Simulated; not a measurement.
# The cost of calculations on MoH2SO2F2

MoH2SO2F2 has 8 atoms, and is taken here as neutral and with spin multiplicity 3, which need not be its ground state. A run at the CCSD(T)/def2-SVP level (115 basis functions) needed 3.2 min, on 2 threads of an Arm Neoverse V1. Every run below took under five minutes.

Neighbour distances: Mo–S 2.29 Å, Mo–F 1.82 to 1.90 Å, Mo–O 1.85 to 1.87 Å, O–H 0.97 Å. Single points, run with an electronic-structure code. Settings: unrestricted; core potential. Each one ran with 2 threads of an Arm Neoverse V1.

| Method | Basis | Energy (hartree) | Correlation energy (hartree) | Wall time | Notes |
| --- | --- | --- | --- | --- | --- |
| MP2 | def2-TZVPP (250 functions) | −816.78277 | −1.67349 | 66 s | 9 frozen orbitals |
| CCSD(T) | def2-SVP (115 functions) | −815.76544 | −1.27822 | 3.2 min | 9 frozen orbitals |

No ratio is drawn from the two times, since the runs differ in settings.

Another geometry was used too. Neighbour distances: Mo–S 2.08 Å, Mo–F 1.85 to 1.87 Å, Mo–O 1.85 to 1.89 Å, O–H 0.96 Å. Single point, run with an electronic-structure code. Settings: x2c-TZVPPall (273 functions); unrestricted; scalar-relativistic. CAM-B3LYP-D3(BJ)-ATM took 74 s on 4 threads of an Arm Neoverse V1. Result: energy −4799.82161 hartree.

The CCSD(T)/def2-SVP run was launched with `dft run input.yaml --threads 2 --pin off --max-ram 5220MiB --events-out events.jsonl --progress --plain --runs-dir runs`.

Each time is the wall time of a single run on a shared host, where other jobs can slow it. The program was a development build of December 2026, and later builds may differ in speed. Unless noted, its times include a search for a lower state from other starts. Results belong to these settings; their convergence is not shown here.
